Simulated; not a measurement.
# C2H2Cl4: results and run times by method

C2H2Cl4 has 8 atoms, and is taken here with a charge of +1 and with spin multiplicity 2. A run at the ωB97X/aug-pcseg-2 level (338 basis functions) needed 2.1 min, on 4 threads of an Arm Neoverse V1. Every run below took under five minutes.

Neighbour distances: C–Cl 1.76 to 1.78 Å, C–C 1.52 Å, C–H 1.09 Å. Single points, computed with an electronic-structure code. Settings: unrestricted. Each run used 4 threads of an Arm Neoverse V1.

| Method | Basis | Energy (hartree) | Wall time | Notes |
| --- | --- | --- | --- | --- |
| CAM-B3LYP-D4 | cc-pVTZ-DK (224 functions) | −1923.63688 | 49 s | also forces |
| ωB97X | aug-pcseg-2 (338 functions) | −1917.87679 | 2.1 min |  |

No ratio is drawn from the two times, since the runs differ in settings.

The ωB97X/aug-pcseg-2 run was launched with `dft run in.yaml --threads 4 --pin off --events-out ev --progress --plain --max-ram 10444MiB`.

Each time is the wall time of a single run on a host shared with other jobs, which makes it rough. The times of the program are those of a development build of December 2026. Unless noted, its times include a search for a lower state from other starts. The results hold for the settings shown, and need not be converged.
